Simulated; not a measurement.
# Mg4: results and run times by method

Mg4 has 4 atoms, and is taken here as neutral and with spin multiplicity 1. A run at the PBE0/def2-TZVP level (128 basis functions) finished in 1.3 s, on 4 threads of an Arm Neoverse V1. Every run below took under ten seconds.

Neighbour distances: Mg–Mg 3.02 Å. Single points, run with an electronic-structure code. Settings: def2-TZVP (128 functions). Hardware for each run: 4 threads of an Arm Neoverse V1.
- PBE (no search from other starts; started from an earlier run): 1.0 s; energy −799.81396 hartree, HOMO–LUMO gap 1.29 eV
- r²SCAN (no search from other starts; started from an earlier run): 2.3 s; energy −800.17849 hartree, HOMO–LUMO gap 1.33 eV
- PBE0: 1.3 s; energy −799.87971 hartree, HOMO–LUMO gap 2.31 eV

No ratio to PBE is drawn for r²SCAN or PBE0, because of different settings or a start from an earlier run.

The PBE0 run was launched with `dft run in.yaml --threads 4 --pin off --events-out ev --progress --plain --max-ram 3916MiB`.

Each time is the wall time of a single run on a host shared with other jobs, which makes it rough. The program was a development build of December 2026, and later builds may differ in speed. Unless noted, its times include a search for a lower state from other starts. The results hold for the settings shown, and need not be converged.
